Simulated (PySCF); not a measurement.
# CHNNaO at 6 levels of theory: results, times and hardware

CHNNaO has 5 atoms, and is taken here with a charge of +1 and with spin multiplicity 1. A run at the B3LYP-D3(BJ)/def2-TZVP level (131 basis functions) needed 1.5 s in PySCF, on 1 thread of an Arm Neoverse V2. Every run below took under ten seconds.

Neighbour distances: Na–N 2.25 Å, C–O 1.26 Å, C–N 1.16 Å, O–H 0.97 Å. Single points, computed with PySCF 2.14.0 (with in-house routines). Settings: def2-TZVP (131 functions); density fitting. Hardware for each run: 1 thread of an Arm Neoverse V2.
- BLYP-D3(BJ): 3.3 s; energy −330.82386 hartree, HOMO–LUMO gap 6.14 eV
- BP86-D3(BJ): 3.4 s; energy −330.85494 hartree, HOMO–LUMO gap 6.83 eV
- HF: 0.57 s; energy −329.51641 hartree, HOMO–LUMO gap 13.57 eV
- B3LYP-D3(BJ): 1.5 s; energy −330.86080 hartree, HOMO–LUMO gap 7.91 eV
- HSE06: 3.8 s; energy −330.58239 hartree, HOMO–LUMO gap 7.91 eV
- PBE0-D3(BJ): 1.5 s; energy −330.55588 hartree, HOMO–LUMO gap 8.60 eV

At the same numerical settings on the same kind of machine, HSE06 took about 1.2 times as long as BLYP-D3(BJ). No ratio to BLYP-D3(BJ) is drawn for B3LYP-D3(BJ) or PBE0-D3(BJ), because of a very short run.

Times are wall-clock times, each measured once on a shared host, where other jobs can slow it. The results hold for the settings shown, and need not be converged.
